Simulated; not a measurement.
# C2H11GaSi: results and run times by method

C2H11GaSi has 15 atoms, and is taken here as neutral and with spin multiplicity 1. A geometry optimisation at the BHLYP/def2-SVP level (133 basis functions) needed 81 s, on 4 threads of an Arm Neoverse N1. Every run below took under five minutes.

Neighbour distances at the start include: Ga–C 1.98 Å, C–C 1.52 Å, Ga–H 1.57 Å, Si–H 1.45 to 1.48 Å. No bond of normal length joins C2H7Ga and SiH4, which come within 2.25 Å. Geometry optimisation, computed with an electronic-structure code. Settings: def2-SVP (133 functions). BHLYP took 81 s on 4 threads of an Arm Neoverse N1. Result: energy −2296.65008 hartree, dipole 1.22 D.

Neighbour distances at the start include: Ga–C 1.99 Å, C–C 1.53 Å, Ga–H 1.57 to 1.59 Å, Si–H 1.49 to 1.50 Å. No bond of normal length joins C2H7Ga and SiH4, which come within 1.88 Å. Geometry optimisation, run with an electronic-structure code. Settings: def2-SVP (133 functions). PBE took 25 s on 4 threads of an AMD EPYC 9B14 (Zen 4). Result: energy −2296.15079 hartree, dipole 1.70 D.

The BHLYP run was launched with `dft run input.yaml --threads 4 --pin off --max-ram 5120MiB --backend cpu --events-out ev --progress --plain --runs-dir out`.

Each time is the wall time of a single run on a host shared with other jobs, which makes it rough. The program was a development build of December 2026, and later builds may differ in speed. Unless noted, its times include a search for a lower state from other starts. Results belong to these settings; their convergence is not shown here.
